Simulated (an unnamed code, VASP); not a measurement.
# The cost of calculations on CsAuBr2

The system is a crystal of composition CsAuBr2. A relaxation of cell and atoms at the r²SCAN+rVV10 level (4 atoms, 6×6×6 k mesh) needed 2.0 h in VASP, with 1 MPI rank on an AMD EPYC (Zen 5).

Starting cell: 4 atoms, space group R-3m, edges of 7.939 Å, angles of 43.7°, 54.19 Å³ per atom. Relaxation of cell and atoms, run with VASP 6.6.1. Settings: plane waves to 550 eV with PAW (Au, Br, Cs_sv); a 6×6×6 k mesh; no spin polarisation. r²SCAN+rVV10 took 2.0 h with 1 MPI rank on an AMD EPYC (Zen 5). Result: relaxed volume 54.44 Å³/atom, gap 3.58 eV.

The time of r²SCAN+rVV10 includes a first relaxation with PBE, which took 52 min.

Starting cell: 16 atoms, space group P1, edges of 15.449, 7.834 and 15.533 Å, angles of 33.6°, 34.1° and 34.1°, 32.60 Å³ per atom. Relaxation of cell and atoms, computed with the unnamed code. Settings: plane waves to 420 eV with PAW; a 2×4×2 k mesh; no spin polarisation; PBEsol. Result: relaxed volume 34.79 Å³/atom, gap 2.55 eV.

Each step of the r²SCAN+rVV10 run was launched with `mpirun -np 1 vasp_std > vasp.out`.

Times are wall-clock times, each measured once on a host shared with other jobs, which makes it rough. The unnamed code was a development build of December 2026. Gaps are read on the k mesh, which can miss the band edges. The results hold for the settings shown, and need not be converged.
